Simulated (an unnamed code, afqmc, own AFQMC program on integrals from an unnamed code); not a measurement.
# What PBE and CCSD(T) cost for GeH2

GeH2 has 3 atoms, and is taken here with a charge of +1 and with spin multiplicity 4, which need not be its ground state. A run at the CCSD(T)/def2-QZVPPD level (161 basis functions) took 2.3 s in the unnamed code, on one NVIDIA H100 GPU and 1 thread of an AMD EPYC 7R13 (Zen 3).

Neighbour distances: Ge–H 1.54 Å. Single points, computed with the unnamed code.

| Method | Basis | Energy (hartree) | Correlation energy (hartree) | Wall time | Hardware | Notes |
| --- | --- | --- | --- | --- | --- | --- |
| PBE | cc-pVDZ (37 functions) | −2077.29981 | – | 0.63 s | 1 thread, Intel Xeon Platinum 8375C (Ice Lake) | unrestricted |
| r²SCAN | cc-pVDZ (37 functions) | −2077.60908 | – | 1.2 s | 1 thread, Intel Xeon Platinum 8375C (Ice Lake) | unrestricted |
| HF | cc-pVDZ (37 functions) | −2076.00105 | – | 1.6 s | 1 thread, Intel Xeon Platinum 8375C (Ice Lake) | unrestricted |
| B3LYP | cc-pVDZ (37 functions) | −2077.66339 | – | 0.78 s | 1 thread, Intel Xeon Platinum 8375C (Ice Lake) | unrestricted |
| PBE0 | cc-pVDZ (37 functions) | −2077.35521 | – | 0.81 s | 1 thread, Intel Xeon Platinum 8375C (Ice Lake) | unrestricted |
| ωB97M-V | cc-pVDZ (37 functions) | −2077.48885 | – | 2.6 s | 1 thread, Intel Xeon Platinum 8375C (Ice Lake) | unrestricted |
| B2PLYP | cc-pVDZ (37 functions) | −2077.19774 | – | 0.75 s | 1 thread, Intel Xeon Platinum 8375C (Ice Lake) | 14 frozen orbitals; unrestricted |
| RPA@PBE | cc-pVDZ (37 functions) | −2076.11511 | −0.13105 | 0.69 s | 1 thread, Intel Xeon Platinum 8375C (Ice Lake) | 14 frozen orbitals; unrestricted |
| FIC-NEVPT4(SD)(5,7) | cc-pVDZ (37 functions) | −2076.06967 | – | 1.4 s | 1 thread, Intel Xeon Platinum 8375C (Ice Lake) | frozen core; restricted open-shell; density fitting |
| CCSD(T) | cc-pVDZ (37 functions) | −2076.07069 | −0.06965 | 0.60 s | 1 thread, Intel Xeon Platinum 8375C (Ice Lake) | 14 frozen orbitals; unrestricted |
| CCSD(T) | def2-QZVPPD (161 functions) | −2076.16176 | −0.08444 | 2.3 s | 1 × NVIDIA H100 + 1 thread, AMD EPYC 7R13 (Zen 3) | 14 frozen orbitals; unrestricted |
| CCSDT(Q) | cc-pVDZ (37 functions) | −2076.07123 | −0.07018 | 1.9 s | 1 thread, Intel Xeon Platinum 8375C (Ice Lake) | 14 frozen orbitals; unrestricted |
| CCSDTQ | cc-pVDZ (37 functions) | −2076.07124 | −0.07020 | 7.0 s | 1 thread, Intel Xeon Platinum 8375C (Ice Lake) | 14 frozen orbitals; unrestricted |
| full CI | cc-pVDZ (37 functions) | −2076.07054 | – | 1.8 s | 1 thread, Intel Xeon Platinum 8375C (Ice Lake) | 14 frozen orbitals; restricted open-shell |

No ratio to PBE/cc-pVDZ is drawn for the higher levels, because of different hardware or settings or searches for a lower state. CCSDTQ/cc-pVDZ lies 0.55 millihartree below CCSD(T)/cc-pVDZ.

The geometry is the same as above. Single point, computed with afqmc (an in-house AFQMC program). Settings: aug-cc-pVDZ (54 functions); unrestricted; 5 correlated electrons; integrals made beforehand. AFQMC/CISD (phaseless, with the CISD trial state; statistical error 0.04 millihartree) result: energy −2076.07498 hartree.

The CCSD(T)/def2-QZVPPD run was launched with `dft run in.yaml --threads 1 --pin off --events-out ev --progress --plain --max-ram 16896MiB --backend cuda --devices 0, --max-vram 18GiB`.

Times are wall-clock times, each measured once on a host shared with other jobs, which makes it rough. Other jobs may have used the GPU too. The unnamed code was a development build of December 2026, and later builds may differ in speed. Unless noted, its times include a search for a lower state from other starts. The results hold for the settings shown, and need not be converged.
